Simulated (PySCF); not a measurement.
The cost of calculations on C5H7P2

C5H7P2 (SMILES CCc1pcc[p-]1) has 14 atoms, and is taken here with a charge of −1 and with spin multiplicity 1. An NMR calculation at the PBE0/pcSseg-1 level (168 basis functions) took 19 s in PySCF, on 1 thread of an Arm Neoverse V2. Every run below took under a minute.

Neighbour distances: C–P 1.69 to 1.79 Å, C–C 1.35 to 1.61 Å, C–H 1.02 to 1.24 Å. TDDFT calculation with polarisability, computed with PySCF 2.14.0 (with in-house routines). Settings: def2-SVPD (204 functions); density fitting. ωB97X-D (5 singlets and 2 triplets) took 29 s on 1 thread of an Arm Neoverse V2. Result: lowest singlet excitation 4.06 eV, HOMO–LUMO gap 7.96 eV.

The geometry is the same as above. NMR calculation with field gradients and a triplet excitation, computed with PySCF 2.14.0 (with in-house routines). Settings: pcSseg-1 (168 functions); density fitting. PBE0 took 19 s on 1 thread of an Arm Neoverse V2. Result: mean C shielding 72.5 ppm, mean H shielding 27.31 ppm, HOMO–LUMO gap 4.87 eV.

Each time is the wall time of a single run on a shared host, where other jobs can slow it. Results belong to these settings; their convergence is not shown here.
